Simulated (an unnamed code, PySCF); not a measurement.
# C6H6N2S at 4 levels of theory: results, times and hardware

C6H6N2S (SMILES CC(C#N)c1nccs1) has 15 atoms, and is taken here as neutral and with spin multiplicity 1. A run at the CCSD(T)/def2-SVP level (160 basis functions) finished in 67 s in the unnamed code, on 4 threads of an Arm Neoverse V1.

Neighbour distances: C–S 1.73 to 1.75 Å, C–N 1.16 to 1.37 Å, C–C 1.37 to 1.54 Å, C–H 1.09 to 1.10 Å. Single points, run with the unnamed code. Hardware for each run: 4 threads of an Arm Neoverse V1.
- MP2 (def2-TZVPP, 374 functions; 13 frozen orbitals): 17 s; energy −738.76579 hartree, correlation energy −1.52234 hartree
- CCSD(T) (def2-SVP, 160 functions; 13 frozen orbitals): 67 s; energy −738.06703 hartree, correlation energy −1.34688 hartree

No ratio is drawn from the two times, since the runs differ in settings.

Another geometry was used too. Neighbour distances: C–S 1.72 to 1.75 Å, C–N 1.14 to 1.35 Å, C–C 1.36 to 1.53 Å, C–H 1.07 to 1.10 Å. NMR calculation with field gradients, run with PySCF 2.14.0 (with in-house routines). Settings: pcSseg-1 (190 functions); density fitting; PBE0. Result: mean C shielding 81.6 ppm, mean H shielding 27.64 ppm, HOMO–LUMO gap 6.28 eV.

Another geometry was used too. Neighbour distances: C–S 1.72 to 1.75 Å, C–N 1.14 to 1.35 Å, C–C 1.36 to 1.54 Å, C–H 1.07 to 1.10 Å. Single point, run with the unnamed code. Settings: def2-SVP (160 functions); no search from other starts. r²SCAN-D4 took 2.8 s on 4 threads of an Arm Neoverse V1. Result: energy −739.32046 hartree.

The CCSD(T)/def2-SVP run was launched with `dft run input.yaml --threads 4 --pin off --max-ram 7830MiB --events-out events.jsonl --progress --plain --runs-dir runs`.

Times are wall-clock times, each measured once on a host shared with other jobs, which makes it rough. The times of the unnamed code are those of a development build of December 2026. Unless noted, its times include a search for a lower state from other starts. Results belong to these settings; their convergence is not shown here.
